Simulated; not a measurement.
# How long does HSE06 take for TaB62N64?

The system is a supercell of composition TaB62N64 with a charge of −1 per cell. A run at the HSE06 level (127 atoms, 1×1×1 shifted k mesh) took 19 s, on one NVIDIA H100 GPU and 4 threads of an AMD EPYC 7R13 (Zen 3). Every run below took under a minute.

Cell: 127 atoms, edges of 9.953, 9.953 and 12.991 Å, angles of 90°, 90° and 120°, 8.78 Å³ per atom. Single points with forces, computed with an electronic-structure code. Settings: a 1×1×1 shifted k mesh; no spin polarisation. Each one ran with one NVIDIA H100 GPU and 4 threads of an AMD EPYC 7R13 (Zen 3).

| Method | Basis | Gap (eV) | Largest force (eV/Å) | Wall time |
| --- | --- | --- | --- | --- |
| r²SCAN | PAW (an earlier set), 500 eV | 2.20 | 0.629 | 3.2 s |
| HSE06 | PAW (an earlier set), 420 eV | 2.99 | 1.057 | 19 s |

No ratio is drawn from the two times, since the runs differ in settings. The forces show that the atoms are well away from equilibrium.

Each time is the wall time of a single run on a host shared with other jobs, which makes it rough. Other jobs may have used the GPU too. The program was a development build of December 2026, and later builds may differ in speed. Gaps lie between the cell's highest filled and lowest empty level on the k mesh. The 1×1×1 mesh is coarse, and a denser one would cost more. Results belong to these settings; their convergence is not shown here.
